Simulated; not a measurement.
# What PBE and B2PLYP cost for AsS

AsS has 2 atoms, and is taken here with a charge of +1 and with spin multiplicity 3, which need not be its ground state. A run at the B2PLYP/def2-QZVPP level (159 basis functions) needed 33 s, on 1 thread of an Arm Neoverse V2. Every run below took under five minutes.

Neighbour distances: As–S 1.94 Å. Single points, computed with an electronic-structure code. Settings: unrestricted.

| Method | Basis | Energy (hartree) | Correlation energy (hartree) | Wall time | Hardware | Notes |
| --- | --- | --- | --- | --- | --- | --- |
| BLYP | def2-QZVPP (159 functions) | −2633.79547 | – | 23 s | 1 thread, Arm Neoverse V2 |  |
| PBE | def2-QZVPP (159 functions) | −2633.22955 | – | 22 s | 1 thread, Arm Neoverse V2 |  |
| B97M-V | def2-QZVPP (159 functions) | −2633.20856 | – | 83 s | 1 thread, Arm Neoverse V2 |  |
| r²SCAN | def2-QZVPP (159 functions) | −2633.69233 | – | 56 s | 1 thread, Arm Neoverse V2 |  |
| HF | def2-QZVPP (159 functions) | −2631.45318 | – | 27 s | 1 thread, Arm Neoverse V2 |  |
| B3LYP | def2-QZVPP (159 functions) | −2633.78932 | – | 19 s | 1 thread, Arm Neoverse V2 |  |
| PBE0 | def2-QZVPP (159 functions) | −2633.31958 | – | 25 s | 1 thread, Arm Neoverse V2 |  |
| ωB97M-V | def2-QZVPP (159 functions) | −2633.58479 | – | 76 s | 1 thread, Arm Neoverse V2 |  |
| B2PLYP | def2-QZVPP (159 functions) | −2633.19786 | – | 33 s | 1 thread, Arm Neoverse V2 | 19 frozen orbitals |
| RPA@PBE | cc-pVDZ (45 functions) | −2631.64001 | −0.31318 | 7.5 s | 1 thread, AMD EPYC 7B13 (Zen 3) | 19 frozen orbitals |
| CCSD(T) | cc-pVDZ (45 functions) | −2631.55592 | −0.20547 | 17 s | 1 thread, AMD EPYC 7B13 (Zen 3) | 19 frozen orbitals; also forces |

No ratio to PBE/def2-QZVPP is drawn for the higher levels, because of different hardware or settings or searches for a lower state.

The B2PLYP/def2-QZVPP run was launched with `dft run in.yaml --threads 1 --pin off --events-out ev --progress --plain --max-ram 2393MiB`.

Times are wall-clock times, each measured once on a host shared with other jobs, which makes it rough. The program was a development build of December 2026, and later builds may differ in speed. Unless noted, its times include a search for a lower state from other starts. Results belong to these settings; their convergence is not shown here.
